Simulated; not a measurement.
What r²SCAN and CCSD(T) cost for CH3FS

CH3FS (SMILES CSF) has 6 atoms, and is taken here as neutral and with spin multiplicity 1. A run at the CCSD(T)/def2-TZVPP level (146 basis functions) took 11 s, on 1 thread of an Intel Xeon 6975P-C (Granite Rapids). Every run below took under a minute.

Neighbour distances: S–F 1.66 Å, C–S 1.80 Å, C–H 1.09 to 1.10 Å. Single points, run with an electronic-structure code. Each one ran with 1 thread of an Intel Xeon 6975P-C (Granite Rapids).

Method   Basis                       Energy (hartree)  Correlation energy (hartree)  HOMO–LUMO gap (eV)  Dipole (D)  Wall time  Notes
PBE0     def2-TZVPD (150 functions)  −537.70725        –                             5.47                2.33        2.0 s      also forces
CCSD(T)  def2-TZVPP (146 functions)  −537.27804        −0.65591                      –                   –           11 s       7 frozen orbitals

No ratio is drawn from the two times, since the runs differ in settings.

Another geometry was used too. Neighbour distances: S–F 1.66 Å, C–S 1.81 Å, C–H 1.09 Å. Single point, run with an electronic-structure code. Settings: def2-SVP (61 functions); no search from other starts. r²SCAN-D4 took 0.64 s on 1 thread of an Intel Xeon 6975P-C (Granite Rapids). Result: energy −537.57481 hartree.

The CCSD(T)/def2-TZVPP run was launched with:
    dft run input.yaml --threads 1 --pin off --max-ram 2610MiB --events-out events.jsonl --progress --plain --runs-dir runs

Times are wall-clock times, each measured once on a host shared with other jobs, which makes it rough. The program was a development build of December 2026, and later builds may differ in speed. Unless noted, its times include a search for a lower state from other starts. Results belong to these settings; their convergence is not shown here.
